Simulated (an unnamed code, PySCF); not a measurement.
# MoHS2OF: results and run times by method

MoHS2OF has 6 atoms, and is taken here with a charge of +1 and with spin multiplicity 2. A run at the RPA@HF/def2-SVPD level (142 basis functions) needed 15 s in the unnamed code, on 4 threads of an Arm Neoverse V1.

Neighbour distances: Mo–S 2.09 Å, Mo–F 1.84 Å, Mo–O 1.85 Å, O–H 0.96 Å. Single point, computed with the unnamed code. Settings: def2-SVPD (142 functions); restricted open-shell; core potential. RPA@HF (16 frozen orbitals) took 15 s on 4 threads of an Arm Neoverse V1. Result: energy −1037.75759 hartree, correlation energy −0.92740 hartree.

Neighbour distances: Mo–S 2.09 Å, Mo–F 1.84 Å, Mo–O 1.85 Å, O–H 0.96 Å. Single point, computed with PySCF 2.14.0. Settings: def2-SVP (100 functions); unrestricted; core potential; MP2 (12 frozen orbitals). Result: energy −1037.83864 hartree, correlation energy −1.00118 hartree.

⟨S²⟩ of the unrestricted determinant reaches 1.54, against 0.75 for a pure spin state.

The RPA@HF/def2-SVPD run was launched with `dft run in.yaml --threads 4 --pin off --events-out ev --progress --plain --max-ram 10444MiB`.

Times are wall-clock times, each measured once on a shared host, where other jobs can slow it. The times of the unnamed code are those of a development build of December 2026. Unless noted, its times include a search for a lower state from other starts. The results hold for the settings shown, and need not be converged.
